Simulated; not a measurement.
Si2H4SO: results and run times by method

Si2H4SO has 8 atoms, and is taken here with a charge of +1 and with spin multiplicity 2. A run at the CCSD(T)/def2-QZVPP level (387 basis functions) took 46 s, on one NVIDIA H100 GPU and 2 threads of an AMD EPYC 7R13 (Zen 3).

Neighbour distances: Si–S 2.16 Å, Si–O 1.65 Å, S–H 1.34 Å, Si–H 1.48 to 1.49 Å. Single points, computed with an electronic-structure code. Settings: unrestricted.

Method     Basis                       Energy (hartree)  Correlation energy (hartree)  Wall time  Hardware                                            Notes
PBE-D4     def2-TZVPP (213 functions)  −1054.08273       –                             11 s       2 threads, AMD EPYC 7R13 (Zen 3)
r²SCAN-D4  def2-TZVPP (213 functions)  −1054.51187       –                             18 s       2 threads, AMD EPYC 7R13 (Zen 3)
B3LYP-D4   def2-TZVPP (213 functions)  −1054.69995       –                             11 s       2 threads, AMD EPYC 7R13 (Zen 3)
PBE0-D4    def2-TZVPP (213 functions)  −1054.16323       –                             11 s       2 threads, AMD EPYC 7R13 (Zen 3)
ωB97M-V    def2-TZVPP (213 functions)  −1054.53624       –                             23 s       2 threads, AMD EPYC 7R13 (Zen 3)
B2PLYP     def2-TZVPP (213 functions)  −1054.21240       –                             14 s       2 threads, AMD EPYC 7R13 (Zen 3)                    16 frozen orbitals
CCSD(T)    def2-TZVPP (213 functions)  −1053.12836       −0.68004                      8.0 s      1 × NVIDIA H100 + 2 threads, AMD EPYC 7R13 (Zen 3)  16 frozen orbitals
CCSD(T)    def2-QZVPP (387 functions)  −1053.20737       −0.72571                      46 s       1 × NVIDIA H100 + 2 threads, AMD EPYC 7R13 (Zen 3)  16 frozen orbitals

No ratio to PBE-D4/def2-TZVPP is drawn for the higher levels, because of different hardware or settings or searches for a lower state.

The CCSD(T)/def2-QZVPP run was launched with:
    dft run in.yaml --threads 2 --pin off --events-out ev --progress --plain --max-ram 22528MiB --backend cuda --devices 0, --max-vram 18GiB

Each time is the wall time of a single run on a shared host, where other jobs can slow it. Other jobs may have used the GPU too. The program was a development build of December 2026, and later builds may differ in speed. Unless noted, its times include a search for a lower state from other starts. Results belong to these settings; their convergence is not shown here.
